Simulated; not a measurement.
CNSi at 9 levels of theory: results, times and hardware

CNSi has 3 atoms, and is taken here with a charge of +1 and with spin multiplicity 3, which need not be its ground state. A run at the RPA@PBE/cc-pVDZ level (46 basis functions) needed 27 s, on 1 thread of an Arm Neoverse V1. Every run below took under a minute.

Neighbour distances: Si–N 1.62 Å, Si–C 1.82 Å. Single points, computed with an electronic-structure code. Settings: cc-pVDZ (46 functions); unrestricted. Hardware for each run: 1 thread of an Arm Neoverse V1.

Method    Energy (hartree)  Correlation energy (hartree)  Wall time  Notes
PBE       −381.41704        –                             22 s
r²SCAN    −381.59914        –                             31 s
HF        −380.67569        –                             4.1 s
B3LYP     −381.68036        –                             18 s
PBE0      −381.43046        –                             11 s
ωB97M-V   −381.61422        –                             41 s
PBE-QIDH  −381.28678        –                             29 s       7 frozen orbitals
MP2       −380.88557        −0.20988                      6.5 s      7 frozen orbitals
RPA@PBE   −381.11846        −0.54015                      27 s       7 frozen orbitals

No ratio to PBE is drawn for the higher levels, because of different settings or searches for a lower state. ⟨S²⟩ of the unrestricted determinant reaches 3.63, against 2.00 for a pure spin state.

The RPA@PBE run was launched with:
    dft run in.yaml --threads 1 --pin off --events-out ev --progress --plain --max-ram 2393MiB

Each time is the wall time of a single run on a shared host, where other jobs can slow it. The program was a development build of December 2026, and later builds may differ in speed. Unless noted, its times include a search for a lower state from other starts. Results belong to these settings; their convergence is not shown here.
